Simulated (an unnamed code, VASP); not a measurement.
# Timings for TiO2: PBE and r²SCAN

The system is a periodic cell of composition TiO2 with a charge of −1 per cell. A run at the r²SCAN level (9 atoms, 8×6×8 k mesh) finished in 64 min in VASP, with 1 MPI rank on an Intel Xeon (Emerald Rapids).

Cell: 9 atoms, edges of 2.968, 4.708 and 7.241 Å, angles of 88.1°, 78.2° and 90°, 11.00 Å³ per atom. Single point with forces, stress, Bader charges and fields on a grid, computed with the unnamed code. Settings: plane waves to 500 eV with PAW; a 10×6×10 k mesh; no spin polarisation; PBE. Result: no gap, largest force 0.611 eV/Å.

The forces show that the atoms are well away from equilibrium.

Another cell: 9 atoms, space group C2/m, edges of 2.963, 4.702 and 7.235 Å, angles of 88.6°, 78.2° and 90°, 10.96 Å³ per atom. Single point with forces and stress, run with VASP 6.6.1. Settings: plane waves to 660 eV with PAW (O, Ti_sv); an 8×6×8 k mesh; no spin polarisation. r²SCAN took 64 min with 1 MPI rank on an Intel Xeon (Emerald Rapids). Result: no gap, largest force 0.630 eV/Å.

The forces show that the atoms are well away from equilibrium. The time of r²SCAN includes a first step with PBE, which took 18 min.

Each step of the r²SCAN run was launched with `mpirun -np 1 vasp_std > vasp.out`.

Times are wall-clock times, each measured once on a shared host, where other jobs can slow it. The unnamed code was a development build of December 2026. Results belong to these settings; their convergence is not shown here.
